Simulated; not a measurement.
What LDA and B3LYP cost for GaNH5Cl

GaNH5Cl has 8 atoms, and is taken here as neutral and with spin multiplicity 1. A geometry optimisation at the B3LYP-D4/def2-SVP level (89 basis functions) finished in 17 s, on 2 threads of an Intel Xeon Platinum 8259CL (Cascade Lake). Every run below took under a minute.

Neighbour distances at the start include: Ga–Cl 2.22 Å, Ga–N 1.81 Å, Ga–H 1.55 Å, N–H 1.01 Å. No bond of normal length joins GaNH3Cl and H2, which come within 2.57 Å. Geometry optimisation, run with an electronic-structure code. Settings: def2-SVP (89 functions). B3LYP-D4 took 17 s on 2 threads of an Intel Xeon Platinum 8259CL (Cascade Lake). Result: energy −2442.49537 hartree, dipole 2.63 D.

Neighbour distances at the start include: Ga–Cl 2.21 Å, Ga–N 1.78 Å, Ga–H 1.55 Å, N–H 1.02 Å. No bond of normal length joins GaNH3Cl and H2, which come within 2.49 Å. Geometry optimisation, run with an electronic-structure code. Settings: def2-SVP (89 functions). LDA took 12 s on 2 threads of an Arm Neoverse N1. Result: energy −2437.39754 hartree, dipole 2.60 D.

The B3LYP-D4 run was launched with:
    dft run input.yaml --threads 2 --pin off --max-ram 3072MiB --backend cpu --events-out ev --progress --plain --runs-dir out

Each time is the wall time of a single run on a host shared with other jobs, which makes it rough. The program was a development build of December 2026, and later builds may differ in speed. Unless noted, its times include a search for a lower state from other starts. Results belong to these settings; their convergence is not shown here.
